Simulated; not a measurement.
How long does PBE0 take for Si4O6F4?

Si4O6F4 has 14 atoms, and is taken here with a charge of +1 and with spin multiplicity 2. A run at the PBE0-D4/def2-SVP level (212 basis functions) finished in 35 s, on 4 threads of an Arm Neoverse V2. Every run below took under a minute.

Neighbour distances: Si–F 1.60 Å, Si–O 1.67 Å. Single points, computed with an electronic-structure code. Settings: def2-SVP (212 functions); unrestricted; no search from other starts. Each one ran with 4 threads of an Arm Neoverse V2.

Method   Energy (hartree)  Wall time  Notes
LDA      −1997.78706       7.5 s      started from an earlier run
PBE-D4   −2006.64798       16 s       started from an earlier run
PBE0-D4  −2006.70787       35 s

No ratio to PBE-D4 is drawn for PBE0-D4, since the runs differ in settings.

The PBE0-D4 run was launched with:
    dft run in.yaml --threads 4 --pin off --events-out ev --progress --plain --max-ram 6963MiB

Each time is the wall time of a single run on a host shared with other jobs, which makes it rough. The times of the program are those of a development build of December 2026. Results belong to these settings; their convergence is not shown here.
